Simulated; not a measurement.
# The cost of calculations on SiNHF

SiNHF has 4 atoms, and is taken here as neutral and with spin multiplicity 2. A run at the CCSD(T)/def2-QZVPP level (214 basis functions) finished in 8.5 min, on 4 threads of an Arm Neoverse V1. Every run below took under ten minutes.

Neighbour distances: Si–F 1.60 Å, Si–N 1.83 Å, Si–H 1.50 Å. Single points, run with an electronic-structure code. Settings: unrestricted.

| Method | Basis | Energy (hartree) | Correlation energy (hartree) | Wall time | Hardware | Notes |
| --- | --- | --- | --- | --- | --- | --- |
| BLYP | def2-QZVPP (214 functions) | −444.68975 | – | 13 s | 1 thread, Arm Neoverse V1 |  |
| PBE | def2-QZVPP (214 functions) | −444.39150 | – | 13 s | 1 thread, Arm Neoverse V1 |  |
| B97M-V | def2-QZVPP (214 functions) | −444.57205 | – | 40 s | 1 thread, Arm Neoverse V1 |  |
| r²SCAN | def2-QZVPP (214 functions) | −444.60231 | – | 55 s | 1 thread, Arm Neoverse V1 |  |
| HF | def2-QZVPP (214 functions) | −443.46921 | – | 41 s | 1 thread, Arm Neoverse V1 |  |
| B3LYP | def2-QZVPP (214 functions) | −444.71823 | – | 34 s | 1 thread, Arm Neoverse V1 |  |
| PBE0 | def2-QZVPP (214 functions) | −444.41227 | – | 34 s | 1 thread, Arm Neoverse V1 |  |
| ωB97M-V | def2-QZVPP (214 functions) | −444.62919 | – | 52 s | 1 thread, Arm Neoverse V1 |  |
| B2PLYP | def2-QZVPP (214 functions) | −444.49120 | – | 55 s | 1 thread, Arm Neoverse V1 | 7 frozen orbitals |
| RPA@PBE | cc-pVDZ (51 functions) | −443.94591 | −0.64841 | 3.0 s | 1 thread, AMD EPYC 7R13 (Zen 3) | 7 frozen orbitals |
| CCSD(T) | def2-QZVPP (214 functions) | −444.03214 | −0.56292 | 8.5 min | 4 threads, Arm Neoverse V1 | 7 frozen orbitals |
| CCSDT(Q) | cc-pVDZ (51 functions) | −443.77642 | −0.40989 | 11 s | 1 × NVIDIA H100 + 2 threads, AMD EPYC 7R13 (Zen 3) | 7 frozen orbitals |

No ratio to PBE/def2-QZVPP is drawn for the higher levels, because of different hardware or settings or searches for a lower state. ⟨S²⟩ of the unrestricted determinant reaches 1.68, against 0.75 for a pure spin state. The T1 diagnostic reaches 0.065, so coupled cluster is less dependable here than usual.

The CCSD(T)/def2-QZVPP run was launched with `dft run in.yaml --threads 4 --pin off --events-out ev --progress --plain --max-ram 9574MiB`.

Times are wall-clock times, each measured once on a host shared with other jobs, which makes it rough. Other jobs may have used the GPU too. The program was a development build of December 2026, and later builds may differ in speed. Unless noted, its times include a search for a lower state from other starts. The results hold for the settings shown, and need not be converged.
